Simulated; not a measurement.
# The cost of calculations on C3H8AlBF2

C3H8AlBF2 has 15 atoms, and is taken here as neutral and with spin multiplicity 1. A run at the CCSD(T)/def2-SVP level (142 basis functions) took 32 s, on 4 threads of an Arm Neoverse V1. Every run below took under a minute.

Neighbour distances include: Al–F 2.17 Å, Al–C 2.00 Å, B–F 1.31 to 1.37 Å, C–C 1.53 to 1.54 Å. Single points, run with an electronic-structure code. Each run used 4 threads of an Arm Neoverse V1.

| Method | Basis | Energy (hartree) | Correlation energy (hartree) | Wall time | Notes |
| --- | --- | --- | --- | --- | --- |
| MP2 | def2-TZVPP (340 functions) | −585.20913 | −1.19553 | 11 s | 11 frozen orbitals |
| CCSD(T) | def2-SVP (142 functions) | −584.55651 | −1.03000 | 32 s | 11 frozen orbitals |

No cost ratio is given, since the runs differ in settings.

Another geometry was used too. Neighbour distances include: Al–F 1.98 Å, Al–C 2.05 Å, B–F 1.31 to 1.36 Å, C–C 1.54 to 1.56 Å. Single point, computed with an electronic-structure code. Settings: def2-SVP (142 functions); no search from other starts. r²SCAN-D4 took 2.2 s on 4 threads of an Arm Neoverse V1. Result: energy −585.67446 hartree.

The CCSD(T)/def2-SVP run was launched with `dft run input.yaml --threads 4 --pin off --max-ram 7830MiB --events-out events.jsonl --progress --plain --runs-dir runs`.

Times are wall-clock times, each measured once on a host shared with other jobs, which makes it rough. The program was a development build of December 2026, and later builds may differ in speed. Unless noted, its times include a search for a lower state from other starts. Results belong to these settings; their convergence is not shown here.
